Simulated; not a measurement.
CH8GeOSi2: results and run times by method

CH8GeOSi2 (SMILES O=[CH][GeH2][SiH2][SiH3]) has 13 atoms, and is taken here as neutral and with spin multiplicity 1. A run at the CCSD(T)/def2-SVP level (136 basis functions) finished in 11 s, on 2 threads of an Intel Xeon 6975P-C (Granite Rapids). Every run below took under a minute.

Neighbour distances include: Ge–Si 2.39 Å, Ge–C 2.01 Å, Si–Si 2.35 Å, C–O 1.20 Å. Single points, run with an electronic-structure code. Hardware for each run: 2 threads of an Intel Xeon 6975P-C (Granite Rapids).

Method   Basis                       Energy (hartree)  Correlation energy (hartree)  Wall time  Notes
MP2      def2-TZVPP (306 functions)  −2771.55696       −0.89946                      9.0 s      21 frozen orbitals
CCSD(T)  def2-SVP (136 functions)    −2770.88095       −0.83082                      11 s       21 frozen orbitals

No ratio is drawn from the two times, since the runs differ in settings.

Another geometry was used too. Neighbour distances include: Ge–Si 2.36 Å, Ge–C 2.00 Å, Si–Si 2.32 Å, C–O 1.20 Å. Single point, run with an electronic-structure code. Settings: def2-SVP (136 functions); no search from other starts. r²SCAN-D4 took 1.5 s on 2 threads of an Intel Xeon 6975P-C (Granite Rapids). Result: energy −2773.43948 hartree, HOMO–LUMO gap 3.34 eV.

The CCSD(T)/def2-SVP run was launched with:
    dft run input.yaml --threads 2 --pin off --max-ram 5220MiB --events-out events.jsonl --progress --plain --runs-dir runs

Times are wall-clock times, each measured once on a host shared with other jobs, which makes it rough. The program was a development build of December 2026, and later builds may differ in speed. Unless noted, its times include a search for a lower state from other starts. Results belong to these settings; their convergence is not shown here.
